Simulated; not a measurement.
Timings for CH3AlFSi: HF and r²SCAN

CH3AlFSi (SMILES [F][AlH][CH]=[SiH+]) has 7 atoms, and is taken here with a charge of +1 and with spin multiplicity 1. A run at the r²SCAN-D4/def2-SVP level (79 basis functions) finished in 0.99 s, on 1 thread of an Intel Xeon 6975P-C (Granite Rapids). Every run below took under ten seconds.

Neighbour distances include: Al–F 1.64 Å, Si–C 1.75 Å, Al–C 2.04 Å, Si–H 1.46 Å. Single points, run with an electronic-structure code. Each run used 1 thread of an Intel Xeon 6975P-C (Granite Rapids).

Method     Basis                    Energy (hartree)  HOMO–LUMO gap (eV)  Wall time  Notes
r²SCAN-D4  def2-SVP (79 functions)  −670.95713        2.76                0.99 s     no search from other starts
HF         STO-3G (31 functions)    −661.53657        –                   0.12 s

No ratio is drawn from the two times, since the runs differ in settings.

The r²SCAN-D4/def2-SVP run was launched with:
    dft run input.yaml --threads 1 --pin off --max-ram 2610MiB --events-out events.jsonl --progress --plain --runs-dir runs

Times are wall-clock times, each measured once on a shared host, where other jobs can slow it. The times of the program are those of a development build of December 2026. Unless noted, its times include a search for a lower state from other starts. The results hold for the settings shown, and need not be converged.
